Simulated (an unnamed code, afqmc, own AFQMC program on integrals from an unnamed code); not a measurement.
# Timings for BGeH: PBE, CCSDT(Q) and more

BGeH has 3 atoms, and is taken here with a charge of +1 and with spin multiplicity 4, which need not be its ground state. A run at the CCSDT(Q)/cc-pVTZ level (87 basis functions) took 14 s in the unnamed code, on one NVIDIA H100 GPU and 2 threads of an AMD EPYC 7R13 (Zen 3).

Neighbour distances: B–Ge 1.94 Å, B–H 1.19 Å. Single points, run with the unnamed code.

| Method | Basis | Energy (hartree) | Correlation energy (hartree) | Wall time | Hardware | Notes |
| --- | --- | --- | --- | --- | --- | --- |
| LDA | cc-pVTZ (87 functions) | −2098.57810 | – | 0.73 s | 1 thread, AMD EPYC 7R13 (Zen 3) | unrestricted |
| PBE | cc-pVTZ (87 functions) | −2101.68702 | – | 1.5 s | 1 thread, AMD EPYC 7R13 (Zen 3) | unrestricted |
| r²SCAN | cc-pVTZ (87 functions) | −2102.01733 | – | 3.5 s | 1 thread, AMD EPYC 7R13 (Zen 3) | unrestricted |
| HF | cc-pVTZ (87 functions) | −2100.28726 | – | 2.5 s | 1 thread, AMD EPYC 7R13 (Zen 3) | unrestricted |
| B3LYP | cc-pVTZ (87 functions) | −2102.09066 | – | 2.0 s | 1 thread, AMD EPYC 7R13 (Zen 3) | unrestricted |
| PBE0 | cc-pVTZ (87 functions) | −2101.74353 | – | 1.8 s | 1 thread, AMD EPYC 7R13 (Zen 3) | unrestricted |
| ωB97M-V | cc-pVTZ (87 functions) | −2101.91022 | – | 6.5 s | 1 thread, AMD EPYC 7R13 (Zen 3) | unrestricted |
| B2PLYP | cc-pVTZ (87 functions) | −2101.60382 | – | 2.8 s | 1 thread, AMD EPYC 7R13 (Zen 3) | 15 frozen orbitals; unrestricted |
| RPA@PBE | cc-pVTZ (87 functions) | −2100.53417 | −0.27838 | 2.7 s | 1 thread, AMD EPYC 7R13 (Zen 3) | 15 frozen orbitals; unrestricted |
| CCSD(T) | cc-pVTZ (87 functions) | −2100.44217 | −0.15488 | 5.5 s | 1 thread, AMD EPYC 7R13 (Zen 3) | 15 frozen orbitals; unrestricted |
| CCSD(T) | def2-QZVPP (176 functions) | −2100.45225 | −0.16093 | 7.5 s | 1 × NVIDIA H100 + 1 thread, AMD EPYC 7R13 (Zen 3) | 15 frozen orbitals; unrestricted |
| CCSDT(Q) | cc-pVTZ (87 functions) | −2100.44401 | −0.15673 | 14 s | 1 × NVIDIA H100 + 2 threads, AMD EPYC 7R13 (Zen 3) | 15 frozen orbitals; unrestricted |
| CCSDTQ | cc-pVDZ (46 functions) | −2100.34629 | −0.13551 | 17 s | 1 × NVIDIA H100 + 2 threads, AMD EPYC 7R13 (Zen 3) | 15 frozen orbitals; unrestricted |
| full CI | cc-pVDZ (46 functions) | −2100.34574 | – | 23 s | 1 × NVIDIA H100 + 2 threads, AMD EPYC 7R13 (Zen 3) | 15 frozen orbitals; restricted open-shell |

No ratio to PBE/cc-pVTZ is drawn for the higher levels, because of different hardware or settings or searches for a lower state. CCSDT(Q)/cc-pVTZ lies 1.84 millihartree below CCSD(T)/cc-pVTZ.

The geometry is the same as above. Single point, run with afqmc (an in-house AFQMC program). Settings: cc-pVDZ (46 functions); unrestricted; 7 correlated electrons; integrals made beforehand. AFQMC/CISD (phaseless, with the CISD trial state; statistical error 0.29 millihartree) result: energy −2100.34418 hartree.

The CCSDT(Q)/cc-pVTZ run was launched with `dft run in.yaml --threads 2 --pin off --events-out ev --progress --plain --max-ram 24576MiB --backend cuda --devices 0, --max-vram 18GiB`.

Times are wall-clock times, each measured once on a shared host, where other jobs can slow it. Other jobs may have used the GPU too. The times of the unnamed code are those of a development build of December 2026. Unless noted, its times include a search for a lower state from other starts. The results hold for the settings shown, and need not be converged.
